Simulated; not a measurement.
# How long does HSE06 take for CoC215?

The system is a supercell of composition CoC215 with a charge of −1 per cell. A run at the HSE06 level (216 atoms, 1×1×1 shifted k mesh) finished in 59 s, on one NVIDIA GB200 GPU and 8 threads of an Arm Neoverse V2.

Cell: 216 atoms, edges of 10.661 Å, angles of 90°, 5.61 Å³ per atom. Single point with forces, populations and analysis of states, computed with an electronic-structure code. Settings: plane waves to 420 eV with PAW; a 1×1×1 shifted k mesh; no spin polarisation; symmetry off. HSE06 took 59 s on one NVIDIA GB200 GPU and 8 threads of an Arm Neoverse V2. Result: gap 2.28 eV, largest force 0.257 eV/Å.

Starting cell: 216 atoms, edges of 10.661 Å, angles of 90°, 5.61 Å³ per atom. Its atoms' positions may differ from those above. Relaxation of the atoms, computed with an electronic-structure code. Further output: populations. Settings: plane waves to 420 eV with PAW; a 1×1×1 shifted k mesh; no spin polarisation; symmetry off. PBEsol took 14 s on one NVIDIA GB200 GPU and 8 threads of an Arm Neoverse V2. Result: gap 0.66 eV.

The HSE06 run was launched with `dft run in.yaml --threads 8 --pin off --max-ram 118750MiB --runs-dir r --events-out ev --progress --plain --backend cuda --devices 0, --max-vram 170GiB`.

Times are wall-clock times, each measured once on a host shared with other jobs, which makes it rough. Other jobs may have used the GPU too. The times of the program are those of a development build of December 2026. Gaps lie between the cell's highest filled and lowest empty level on the k mesh. Results belong to these settings; their convergence is not shown here.
